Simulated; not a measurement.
The cost of calculations on CHFGe

CHFGe (SMILES F[CH]=[Ge]) has 4 atoms, and is taken here as neutral and with spin multiplicity 3, which need not be its ground state. A run at the CCSD(T)/def2-TZVPP level (124 basis functions) finished in 37 s, on 1 thread of an Intel Xeon 6975P-C (Granite Rapids).

Neighbour distances: Ge–C 1.97 Å, C–F 1.35 Å, C–H 1.09 Å. Single points, run with an electronic-structure code. Settings: unrestricted. Each one ran with 1 thread of an Intel Xeon 6975P-C (Granite Rapids).

Method     Basis                    Energy (hartree)  Wall time  Notes
r²SCAN-D4  def2-SVP (65 functions)  −2214.99786       1.1 s      no search from other starts
HF         STO-3G (29 functions)    −2187.65080       0.32 s

No ratio is drawn from the two times, since the runs differ in settings.

Another geometry was used too. Neighbour distances: Ge–C 1.95 Å, C–F 1.32 Å, C–H 1.11 Å. Single point, run with an electronic-structure code. Settings: def2-TZVPP (124 functions); unrestricted. CCSD(T) (11 frozen orbitals) took 37 s on 1 thread of an Intel Xeon 6975P-C (Granite Rapids). Result: energy −2213.85472 hartree, correlation energy −0.62977 hartree.

Another geometry was used too. Neighbour distances: Ge–C 1.83 Å, C–F 1.33 Å, C–H 1.11 Å. Single point, computed with an electronic-structure code. Settings: def2-TZVPD (140 functions); unrestricted. PBE0 took 3.9 s on 1 thread of an Intel Xeon 6975P-C (Granite Rapids). Result: energy −2215.08649 hartree.

The CCSD(T)/def2-TZVPP run was launched with:
    dft run input.yaml --threads 1 --pin off --max-ram 2610MiB --events-out events.jsonl --progress --plain --runs-dir runs

Each time is the wall time of a single run on a shared host, where other jobs can slow it. The program was a development build of December 2026, and later builds may differ in speed. Unless noted, its times include a search for a lower state from other starts. The results hold for the settings shown, and need not be converged.
